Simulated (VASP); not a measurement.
# How long does r²SCAN take for GdCu2In?

The system is a crystal of composition GdCu2In. A run at the r²SCAN level (4 atoms, 6×6×6 k mesh) needed 15 min in VASP, with 1 MPI rank on an Intel Xeon Platinum 8488C (Sapphire Rapids).

Cell: 4 atoms, space group Fm-3m, edges of 4.696 Å, angles of 60°, 18.31 Å³ per atom. Single point with populations, computed with VASP 6.6.1. Settings: plane waves to 800 eV with PAW (Cu, Gd, In_d); a 6×6×6 k mesh; spin-polarised; total moment held. r²SCAN took 15 min with 1 MPI rank on an Intel Xeon Platinum 8488C (Sapphire Rapids). Result: pressure 0.9 GPa.

The time of r²SCAN includes a first step with PBE, which took 6.7 min.

Another cell: 4 atoms, space group Fm-3m, edges of 4.697 Å, angles of 60°, 18.32 Å³ per atom. Single point with populations, run with VASP 6.6.1. Settings: plane waves to 600 eV with PAW (Cu, Gd, In_d); a 6×6×6 k mesh; spin-polarised; total moment held. PBE+U (U = 4 eV on Cu, 4.5 eV on Gd) took 3.3 min with 1 MPI rank on an Intel Xeon Gold 6455B (Sapphire Rapids). Result: pressure 9.6 GPa, net moment 1.31 μB.

Each step of the r²SCAN run was launched with `mpirun -np 1 vasp_std > vasp.out`.

Times are wall-clock times, each measured once on a shared host, where other jobs can slow it. Results belong to these settings; their convergence is not shown here.
